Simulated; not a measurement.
# CH3N: results and run times by method

CH3N (SMILES C#N.[H][H]) has 5 atoms, and is taken here as neutral and with spin multiplicity 1. A run at the CCSD(T)/def2-TZVPPD level (125 basis functions) needed 2.7 s, on 2 threads of an Intel Xeon Platinum 8488C (Sapphire Rapids).

Neighbour distances: C–N 1.15 Å, C–H 1.07 Å, H–H 0.75 Å. No bond of normal length joins CHN and H2, which come within 2.81 Å. Single points, computed with an electronic-structure code. Each run used 2 threads of an Intel Xeon Platinum 8488C (Sapphire Rapids).

| Method | Basis | Energy (hartree) | Correlation energy (hartree) | Wall time | Notes |
| --- | --- | --- | --- | --- | --- |
| PBE-D4 | def2-TZVPPD (125 functions) | −94.51553 | – | 0.50 s |  |
| revPBE-D4 | def2-TZVPPD (125 functions) | −94.61989 | – | 0.50 s |  |
| B97M-V | def2-TZVPPD (125 functions) | −94.62477 | – | 1.6 s |  |
| r²SCAN-D4 | def2-TZVPPD (125 functions) | −94.57663 | – | 0.80 s |  |
| HF | STO-3G (13 functions) | −92.79176 | – | 0.05 s |  |
| B3LYP-D4 | def2-TZVPPD (125 functions) | −94.64692 | – | 0.65 s |  |
| HSE06-D4 | def2-TZVPPD (125 functions) | −94.51065 | – | 0.70 s |  |
| ωB97M-V | def2-TZVPPD (125 functions) | −94.59521 | – | 1.6 s |  |
| B2PLYP | def2-TZVPPD (125 functions) | −94.56427 | – | 1.2 s | 2 frozen orbitals |
| MP2 | def2-QZVPPD (225 functions) | −94.44920 | −0.39917 | 2.8 s | 2 frozen orbitals |
| CCSD(T) | def2-TZVPPD (125 functions) | −94.45211 | −0.40628 | 2.7 s | 2 frozen orbitals |

On like hardware and at like settings, ωB97M-V/def2-TZVPPD took about as long as B97M-V/def2-TZVPPD, B2PLYP/def2-TZVPPD about 0.75 times as long and CCSD(T)/def2-TZVPPD about 1.7 times as long. A ratio under one can come from fewer iterations or a quieter host. No ratio to B97M-V/def2-TZVPPD is drawn for B3LYP-D4/def2-TZVPPD, HSE06-D4/def2-TZVPPD or MP2/def2-QZVPPD, because of different settings or a very short run.

The CCSD(T)/def2-TZVPPD run was launched with `dft run in.yaml --threads 2 --pin off --events-out ev --progress --plain --max-ram 5222MiB`.

Times are wall-clock times, each measured once on a shared host, where other jobs can slow it. The times of the program are those of a development build of December 2026. Unless noted, its times include a search for a lower state from other starts. The results hold for the settings shown, and need not be converged.
